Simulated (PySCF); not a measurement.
# C8H4Re: results and run times by method

C8H4Re has 13 atoms, and is taken here with a charge of +1 and with spin multiplicity 3, which need not be its ground state. A run at the PBE0 level (164 basis functions) took 17 s in PySCF, on 4 threads of an Arm Neoverse V2, building on an earlier run. Every run below took under a minute.

Neighbour distances: Re–C 1.93 Å, C–C 1.24 Å, C–H 1.08 Å. Single points with forces, computed with PySCF 2.14.0. Settings: Re def2-SVP with ECP60, C def2-SVP, H def2-SVP (164 functions); unrestricted; density fitting; started from an earlier run. Each one ran with 4 threads of an Arm Neoverse V2.

| Method | Energy (hartree) | Wall time |
| --- | --- | --- |
| BLYP | −384.67293 | 15 s |
| PBE | −384.43047 | 15 s |
| TPSS | −384.85471 | 28 s |
| PBE0 | −384.35496 | 17 s |

No ratio to PBE is drawn for TPSS or PBE0, because of a start from an earlier run.

The PBE0 run was launched with `OMP_NUM_THREADS=4 python run.py`.

Times are wall-clock times, each measured once on a shared host, where other jobs can slow it. Results belong to these settings; their convergence is not shown here.
